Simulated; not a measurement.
# What r²SCAN and PBE0 cost for C3H2FSn

C3H2FSn (SMILES [F][Sn+]=[C]1C=C1) has 7 atoms, and is taken here with a charge of +1 and with spin multiplicity 3, which need not be its ground state. A run at the PBE0/def2-TZVPD level (225 basis functions) needed 26 s, on 1 thread of an Arm Neoverse V1. Every run below took under a minute.

Neighbour distances: Sn–F 1.97 Å, Sn–C 2.41 Å, C–C 1.36 to 1.40 Å, C–H 1.10 Å. Single point, computed with an electronic-structure code. Settings: def2-TZVPD (225 functions); unrestricted; core potential. PBE0 took 26 s on 1 thread of an Arm Neoverse V1. Result: energy −429.07771 hartree.

Another geometry was used too. Neighbour distances: Sn–F 2.03 Å, Sn–C 2.48 Å, C–C 1.35 to 1.41 Å, C–H 1.07 Å. Single point, computed with an electronic-structure code. Settings: def2-SVP (92 functions); unrestricted; no search from other starts; core potential. r²SCAN-D4 took 6.3 s on 1 thread of an Arm Neoverse V1. Result: energy −429.00948 hartree.

The PBE0/def2-TZVPD run was launched with `dft run input.yaml --threads 1 --pin off --max-ram 2610MiB --events-out events.jsonl --progress --plain --runs-dir runs`.

Times are wall-clock times, each measured once on a host shared with other jobs, which makes it rough. The times of the program are those of a development build of December 2026. Unless noted, its times include a search for a lower state from other starts. The results hold for the settings shown, and need not be converged.
